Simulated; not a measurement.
# Cs4Fe2O5: results and run times by method

The system is a periodic cell of composition Cs4Fe2O5. A run at the r²SCAN level (22 atoms, 3×3×3 k mesh) finished in 8.9 min, on 2 threads of an Intel Xeon at 2.5 GHz (Skylake/Cascade Lake). Every run below took under ten minutes.

Cell: 22 atoms, space group C2/c, edges of 9.819, 9.819 and 7.712 Å, angles of 96.3°, 96.3° and 135.4°, 22.71 Å³ per atom. Single points with forces, stress, populations and field gradients, run with an electronic-structure code. Settings: a 3×3×3 k mesh; spin-polarised. Each run used 2 threads of an Intel Xeon at 2.5 GHz (Skylake/Cascade Lake).

| Method | Basis | Gap (eV) | Pressure (GPa) | Largest force (eV/Å) | Net moment (μB) | Wall time | Notes |
| --- | --- | --- | --- | --- | --- | --- | --- |
| PBE+U | PAW, 420 eV | 2.56 | 1.5 | 0.407 | 0.00 | 5.6 min | U = 4 eV on Fe |
| r²SCAN | PAW, 500 eV | 1.16 | −0.1 | – | 20.00 | 8.9 min | also fields on a grid |

No cost ratio is given, since the runs differ in settings.

The r²SCAN run was launched with `dft run input.yaml --threads 2 --pin off --max-ram 5120MiB --backend cpu --events-out ev --progress --plain --runs-dir out`.

Each time is the wall time of a single run on a shared host, where other jobs can slow it. The program was a development build of December 2026, and later builds may differ in speed. With spin, its times can include a search for a lower state. Gaps are read on the k mesh, which can miss the band edges. Some runs may not have reached the lowest state. Results belong to these settings; their convergence is not shown here.
